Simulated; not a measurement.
# How long does CCSD(T) take for SiH2S2?

SiH2S2 has 5 atoms, and is taken here with a charge of +1 and with spin multiplicity 2. A run at the CCSD(T)/def2-TZVPP level (154 basis functions) needed 16 s, on 2 threads of an Arm Neoverse V2.

Neighbour distances: S–S 2.15 Å, Si–S 2.09 Å, Si–H 1.48 Å. Single points, computed with an electronic-structure code. Settings: unrestricted. Each run used 2 threads of an Arm Neoverse V2.

| Method | Basis | Energy (hartree) | Correlation energy (hartree) | Wall time | Notes |
| --- | --- | --- | --- | --- | --- |
| PBE-D4 | def2-TZVPP (154 functions) | −1086.34491 | – | 4.3 s |  |
| r²SCAN-D4 | def2-TZVPP (154 functions) | −1086.74677 | – | 5.0 s |  |
| B3LYP-D4 | def2-TZVPP (154 functions) | −1086.88413 | – | 2.9 s |  |
| PBE0-D4 | def2-TZVPP (154 functions) | −1086.42880 | – | 3.2 s |  |
| ωB97M-V | def2-TZVPP (154 functions) | −1086.75577 | – | 9.5 s |  |
| B2PLYP | def2-TZVPP (154 functions) | −1086.45036 | – | 5.5 s | 15 frozen orbitals |
| MP2 | def2-QZVPP (270 functions) | −1085.42980 | −0.47433 | 19 s | 15 frozen orbitals |
| CCSD(T) | def2-TZVPP (154 functions) | −1085.42760 | −0.50376 | 16 s | 15 frozen orbitals |

No ratio to PBE-D4/def2-TZVPP is drawn for the higher levels, because of different settings or searches for a lower state.

The CCSD(T)/def2-TZVPP run was launched with `dft run in.yaml --threads 2 --pin off --events-out ev --progress --plain --max-ram 4352MiB`.

Times are wall-clock times, each measured once on a host shared with other jobs, which makes it rough. The program was a development build of December 2026, and later builds may differ in speed. Unless noted, its times include a search for a lower state from other starts. The results hold for the settings shown, and need not be converged.
